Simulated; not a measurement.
Timings for C5H5FN2: r²SCAN and PBE0

C5H5FN2 (SMILES C=Cc1[nH]cnc1F) has 13 atoms, and is taken here as neutral and with spin multiplicity 3, which need not be its ground state. A run at the PBE0/def2-SVPD level (203 basis functions) took 21 s, on 2 threads of an Arm Neoverse V1. Every run below took under a minute.

Neighbour distances include: C–F 1.32 Å, C–N 1.32 to 1.39 Å, C–C 1.35 to 1.44 Å, N–H 1.01 Å. Single point, computed with an electronic-structure code. Settings: def2-SVPD (203 functions); unrestricted. PBE0 took 21 s on 2 threads of an Arm Neoverse V1. Result: energy −402.03736 hartree.

Another geometry was used too. Neighbour distances include: C–F 1.33 Å, C–N 1.31 to 1.38 Å, C–C 1.33 to 1.44 Å, N–H 1.01 Å. Single point, computed with an electronic-structure code. Settings: def2-SVP (137 functions); unrestricted; no search from other starts. r²SCAN-D4 took 7.5 s on 2 threads of an Arm Neoverse V2. Result: energy −402.24031 hartree.

The PBE0/def2-SVPD run was launched with:
    dft run input.yaml --threads 2 --pin off --max-ram 5220MiB --events-out events.jsonl --progress --plain --runs-dir runs

Times are wall-clock times, each measured once on a host shared with other jobs, which makes it rough. The times of the program are those of a development build of December 2026. Unless noted, its times include a search for a lower state from other starts. Results belong to these settings; their convergence is not shown here.
